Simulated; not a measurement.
# Timings for Mn2FeSe3: PBE and r²SCAN

The system is a crystal of composition Mn2FeSe3. A relaxation of cell and atoms at the r²SCAN level (6 atoms, 9×9×3 k mesh) took 5.3 min, on 2 threads of an Intel Xeon 6975P-C (Granite Rapids).

Starting cell: 6 atoms, space group P-3m1, edges of 3.526, 3.526 and 8.565 Å, angles of 90°, 90° and 120°, 15.37 Å³ per atom. Relaxations of cell and atoms, run with an electronic-structure code.

| Method | Basis | k mesh | Relaxed volume (Å³/atom) | Gap (eV) | Net moment (μB) | Wall time | Hardware | Notes |
| --- | --- | --- | --- | --- | --- | --- | --- | --- |
| PBE | PAW, 420 eV | 12×12×4 | 13.95 | none | – | 8.1 min | 1 thread, Arm Neoverse V1 | no spin polarisation |
| r²SCAN | PAW, 500 eV | 9×9×3 | 19.32 | none | 6.00 | 5.3 min | 2 threads, Intel Xeon 6975P-C (Granite Rapids) | spin-polarised; also fields on a grid |

No cost ratio is given, since the runs differ in hardware and settings.

The r²SCAN run was launched with `dft run input.yaml --threads 2 --pin off --max-ram 5632MiB --backend cpu --events-out ev --progress --plain --runs-dir out`.

Times are wall-clock times, each measured once on a host shared with other jobs, which makes it rough. The times of the program are those of a development build of December 2026. With spin, its times can include a search for a lower state. Some runs may not have reached the lowest state. The results hold for the settings shown, and need not be converged.
